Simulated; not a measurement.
# The cost of calculations on C5H4BNO

C5H4BNO (SMILES Bc1cocc1C#N) has 12 atoms, and is taken here as neutral and with spin multiplicity 1. A run at the CCSD(T)/def2-SVP level (132 basis functions) finished in 14 s, on 2 threads of an Intel Xeon 6975P-C (Granite Rapids). Every run below took under a minute.

Neighbour distances include: C–O 1.35 to 1.36 Å, C–N 1.16 Å, C–C 1.37 to 1.46 Å, B–C 1.53 Å. Single points, computed with an electronic-structure code. Each one ran with 2 threads of an Intel Xeon 6975P-C (Granite Rapids).
- MP2 (def2-TZVPP, 304 functions; 8 frozen orbitals): 8.4 s; energy −347.02845 hartree, correlation energy −1.28158 hartree
- CCSD(T) (def2-SVP, 132 functions; 8 frozen orbitals): 14 s; energy −346.48576 hartree, correlation energy −1.13226 hartree

No cost ratio is given, since the runs differ in settings.

Another geometry was used too. Neighbour distances include: C–O 1.34 Å, C–N 1.15 Å, C–C 1.37 to 1.45 Å, B–C 1.53 Å. Single point, run with an electronic-structure code. Settings: def2-SVP (132 functions); no search from other starts. r²SCAN-D4 took 1.4 s on 2 threads of an Intel Xeon 6975P-C (Granite Rapids). Result: energy −347.24752 hartree, HOMO–LUMO gap 3.98 eV.

The CCSD(T)/def2-SVP run was launched with `dft run input.yaml --threads 2 --pin off --max-ram 5220MiB --events-out events.jsonl --progress --plain --runs-dir runs`.

Each time is the wall time of a single run on a shared host, where other jobs can slow it. The times of the program are those of a development build of December 2026. Unless noted, its times include a search for a lower state from other starts. The results hold for the settings shown, and need not be converged.
